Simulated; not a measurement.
# Timings for AlNH6SO2: PBE and B3LYP

AlNH6SO2 has 11 atoms, and is taken here as neutral and with spin multiplicity 1. A geometry optimisation at the B3LYP/def2-mTZVP level (129 basis functions) needed 59 s, on 4 threads of an Arm Neoverse V1.

Neighbour distances at the start include: Al–O 1.70 Å, Al–N 1.87 Å, S–H 1.35 to 1.39 Å, O–H 0.96 Å. No bond of normal length joins AlNH4O2 and H2S, which come within 2.26 Å. Geometry optimisation, computed with an electronic-structure code. Settings: def2-mTZVP (129 functions). B3LYP took 59 s on 4 threads of an Arm Neoverse V1. Result: energy −849.71657 hartree, dipole 2.34 D.

Neighbour distances at the start include: Al–O 1.71 to 1.72 Å, Al–N 1.88 Å, S–H 1.36 to 1.37 Å, O–H 0.97 Å. No bond of normal length joins AlNH4O2 and H2S, which come within 2.32 Å. Geometry optimisation, computed with an electronic-structure code. Settings: def2-SVP (108 functions). PBE took 30 s on 2 threads of an Intel Xeon 6975P-C (Granite Rapids). Result: energy −848.72521 hartree, dipole 3.36 D.

The B3LYP/def2-mTZVP run was launched with `dft run input.yaml --threads 4 --pin off --max-ram 5120MiB --backend cpu --events-out ev --progress --plain --runs-dir out`.

Each time is the wall time of a single run on a host shared with other jobs, which makes it rough. The times of the program are those of a development build of December 2026. Unless noted, its times include a search for a lower state from other starts. Results belong to these settings; their convergence is not shown here.
